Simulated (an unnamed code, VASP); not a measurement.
# What r²SCAN cost for YAgS2

The system is a crystal of composition YAgS2. A relaxation of cell and atoms at the r²SCAN+rVV10 level (8 atoms, 6×6×2 k mesh) needed 99 s in the unnamed code, on 4 threads of an Intel Xeon at 2.7 GHz.

Starting cell: 8 atoms, space group P4/nmm, edges of 3.771, 3.771 and 11.334 Å, angles of 90°, 20.14 Å³ per atom. Relaxation of cell and atoms, run with the unnamed code. Settings: plane waves to 500 eV with PAW; a 6×6×2 k mesh; no spin polarisation. r²SCAN+rVV10 took 99 s on 4 threads of an Intel Xeon at 2.7 GHz. Result: relaxed volume 20.98 Å³/atom, no gap.

The cell is the same as at the start above. Single point with forces, stress and fields on a grid, run with VASP 6.6.1. Settings: plane waves to 500 eV with PAW (Ag, S, Y_sv); a 6×6×2 k mesh; no spin polarisation; PBEsol. Result: no gap, pressure 0.0 GPa.

The r²SCAN+rVV10 run was launched with `dft run input.yaml --threads 4 --pin off --max-ram 4608MiB --backend cpu --events-out ev --progress --plain --runs-dir out`.

Each time is the wall time of a single run on a shared host, where other jobs can slow it. The times of the unnamed code are those of a development build of December 2026. The results hold for the settings shown, and need not be converged.
